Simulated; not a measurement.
# What PBE and CCSD(T) cost for CH4AlS

CH4AlS (SMILES [CH3][AlH][S-]) has 7 atoms, and is taken here with a charge of −1 and with spin multiplicity 1. A run at the CCSD(T)/def2-TZVPPD level (204 basis functions) needed 37 s, on 2 threads of an Intel Xeon Platinum 8259CL (Cascade Lake).

Neighbour distances: Al–S 2.09 Å, Al–C 1.99 Å, Al–H 1.63 Å, C–H 1.09 to 1.10 Å. Single points, run with an electronic-structure code. Settings: def2-TZVPPD (204 functions). Each run used 2 threads of an Intel Xeon Platinum 8259CL (Cascade Lake).
- PBE-D4: 3.6 s; energy −680.90632 hartree
- r²SCAN-D4: 4.9 s; energy −681.19283 hartree
- B3LYP-D4: 4.2 s; energy −681.32792 hartree
- PBE0-D4: 4.1 s; energy −680.96887 hartree, HOMO–LUMO gap 4.38 eV
- ωB97M-V: 13 s; energy −681.20415 hartree
- CCSD(T) (11 frozen orbitals): 37 s; energy −680.27227 hartree, correlation energy −0.50919 hartree

At the same numerical settings on the same kind of machine, r²SCAN-D4 took about 1.4 times as long as PBE-D4, ωB97M-V about 3.5 times and CCSD(T) about 10 times.

The CCSD(T) run was launched with `dft run in.yaml --threads 2 --pin off --events-out ev --progress --plain --max-ram 4352MiB`.

Times are wall-clock times, each measured once on a host shared with other jobs, which makes it rough. The program was a development build of December 2026, and later builds may differ in speed. Unless noted, its times include a search for a lower state from other starts. Results belong to these settings; their convergence is not shown here.
